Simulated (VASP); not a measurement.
# What LDA and r²SCAN cost for Rb3Hg

The system is a crystal of composition Rb3Hg. A relaxation of cell and atoms at the r²SCAN-D3(BJ) level (4 atoms, 8×8×8 k mesh) needed 41 min in VASP, with 1 MPI rank on an Intel Xeon.

Starting cell: 4 atoms, space group Pm-3m, edges of 6.330 Å, angles of 90°, 63.42 Å³ per atom. Relaxations of cell and atoms, run with VASP 6.6.1. Settings: no spin polarisation.

| Method | Basis | k mesh | Relaxed volume (Å³/atom) | Gap (eV) | Wall time | Hardware |
| --- | --- | --- | --- | --- | --- | --- |
| LDA | PAW (Hg, Rb_sv), 500 eV | 7×7×7 | 49.00 | none | 4.3 min | 1 MPI rank, AMD EPYC (Zen 5) |
| PBEsol | PAW (Hg, Rb_sv), 500 eV | 7×7×7 | 56.13 | none | 5.6 min | 1 MPI rank, Intel Xeon |
| r²SCAN-D3(BJ) | PAW (Hg, Rb_sv), 550 eV | 8×8×8 | 56.18 | none | 41 min | 1 MPI rank, Intel Xeon |

No ratio to LDA is drawn for r²SCAN-D3(BJ), since the runs differ in hardware and settings. The time of r²SCAN-D3(BJ) includes a first relaxation with PBE, which took 3.1 min.

Each step of the r²SCAN-D3(BJ) run was launched with `mpirun -np 1 vasp_std > vasp.out`.

Times are wall-clock times, each measured once on a host shared with other jobs, which makes it rough. The results hold for the settings shown, and need not be converged.
